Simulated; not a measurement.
# How long does CCSD(T) take for AlNH5S?

AlNH5S (SMILES [NH3+][AlH2-][S-]) has 8 atoms, and is taken here with a charge of −1 and with spin multiplicity 1. A run at the CCSD(T)/def2-SVPD level (111 basis functions) finished in 9.6 s, on 2 threads of an Arm Neoverse N1.

Neighbour distances: Al–S 2.17 Å, Al–N 2.12 Å, Al–H 1.64 Å, N–H 1.02 to 1.04 Å. Single points, run with an electronic-structure code. Each run used 2 threads of an Arm Neoverse N1.
- MP2 (def2-TZVPPD, 221 functions; 11 frozen orbitals): 6.0 s; energy −697.45406 hartree, correlation energy −0.51746 hartree
- CCSD(T) (def2-SVPD, 111 functions; 11 frozen orbitals): 9.6 s; energy −697.14518 hartree, correlation energy −0.48456 hartree

No cost ratio is given, since the runs differ in settings.

Another geometry was used too. Neighbour distances: Al–S 2.11 Å, Al–N 2.25 Å, Al–H 1.60 Å, N–H 1.01 to 1.02 Å. Single point, run with an electronic-structure code. Settings: def2-SVPD (111 functions); no search from other starts. r²SCAN-D4 took 3.3 s on 2 threads of an Arm Neoverse N1. Result: energy −698.16247 hartree.

The CCSD(T)/def2-SVPD run was launched with `dft run input.yaml --threads 2 --pin off --max-ram 4350MiB --events-out events.jsonl --progress --plain --runs-dir runs`.

Each time is the wall time of a single run on a shared host, where other jobs can slow it. The times of the program are those of a development build of December 2026. Unless noted, its times include a search for a lower state from other starts. Results belong to these settings; their convergence is not shown here.
